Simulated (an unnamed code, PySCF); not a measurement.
# The cost of calculations on C8H5Cl

C8H5Cl (SMILES C#Cc1ccccc1Cl) has 14 atoms, and is taken here as neutral and with spin multiplicity 1. A run at the CCSD(T)/def2-SVP level (155 basis functions) finished in 41 s in the unnamed code, on 4 threads of an Arm Neoverse V1.

Neighbour distances: C–Cl 1.73 Å, C–C 1.21 to 1.43 Å, C–H 1.07 to 1.09 Å. Single points, run with the unnamed code. Each run used 4 threads of an Arm Neoverse V1.
- MP2 (def2-TZVPP, 360 functions; 13 frozen orbitals): 15 s; energy −766.83504 hartree, correlation energy −1.42633 hartree
- CCSD(T) (def2-SVP, 155 functions; 13 frozen orbitals): 41 s; energy −766.17388 hartree, correlation energy −1.25826 hartree

No cost ratio is given, since the runs differ in settings.

Another geometry was used too. Neighbour distances: C–Cl 1.75 Å, C–C 1.22 to 1.42 Å, C–H 1.04 to 1.08 Å. The geometry need not be a minimum. NMR calculation, run with PySCF 2.14.0 (with in-house routines). Settings: pcSseg-1 (185 functions); density fitting; PBE0. Result: mean C shielding 62.1 ppm, mean H shielding 25.09 ppm, HOMO–LUMO gap 5.69 eV.

Another geometry was used too. Neighbour distances: C–Cl 1.73 Å, C–C 1.20 to 1.41 Å, C–H 1.05 to 1.08 Å. Single point, run with the unnamed code. Settings: def2-SVP (155 functions); no search from other starts. r²SCAN-D4 took 6.9 s on 2 threads of an Intel Xeon at 2.5 GHz (Skylake/Cascade Lake). Result: energy −767.41271 hartree, HOMO–LUMO gap 4.24 eV.

The CCSD(T)/def2-SVP run was launched with `dft run input.yaml --threads 4 --pin off --max-ram 7830MiB --events-out events.jsonl --progress --plain --runs-dir runs`.

Times are wall-clock times, each measured once on a shared host, where other jobs can slow it. The times of the unnamed code are those of a development build of December 2026. Unless noted, its times include a search for a lower state from other starts. The results hold for the settings shown, and need not be converged.
